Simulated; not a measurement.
# The cost of calculations on C

The system is a periodic cell of composition C. A relaxation of cell and atoms at the HSE06 level (4 atoms, 8×8×2 k mesh) finished in 96 s, on one NVIDIA H100 GPU and 2 threads of an AMD EPYC 7R13 (Zen 3). Every run below took under five minutes.

Starting cell: 4 atoms, edges of 2.456, 2.456 and 7.173 Å, angles of 90°, 90° and 120°, 9.37 Å³ per atom. Relaxations of cell and atoms, computed with an electronic-structure code. Settings: no spin polarisation.
- PBE (plane waves to 420 eV with PAW (an earlier set); 21×21×6 mesh): 2.0 min on 2 threads of an Intel Xeon Platinum 8488C (Sapphire Rapids); relaxed volume 11.41 Å³/atom, no gap
- r²SCAN (plane waves to 500 eV with PAW (an earlier set); 21×21×6 mesh): 3.4 min on 2 threads of an AMD EPYC (Zen 3); relaxed volume 9.30 Å³/atom, no gap
- HSE06 (plane waves to 420 eV with PAW; 8×8×2 mesh; also fields on a grid): 96 s on one NVIDIA H100 GPU and 2 threads of an AMD EPYC 7R13 (Zen 3); relaxed volume 10.70 Å³/atom, gap 2.17 eV
- PBE0 (plane waves to 420 eV with PAW; 8×8×2 mesh): 2.8 min on one NVIDIA H100 GPU and 2 threads of an AMD EPYC 7R13 (Zen 3); relaxed volume 10.70 Å³/atom, gap 2.76 eV

No ratio to PBE is drawn for r²SCAN, HSE06 or PBE0, since the runs differ in hardware and settings.

The r²SCAN run was launched with `dft run input.yaml --threads 2 --pin off --max-ram 5120MiB --backend cpu --events-out ev --progress --plain --runs-dir out`.

Times are wall-clock times, each measured once on a shared host, where other jobs can slow it. Other jobs may have used the GPU too. The times of the program are those of a development build of December 2026. Gaps are read on the k mesh, which can miss the band edges. The results hold for the settings shown, and need not be converged.
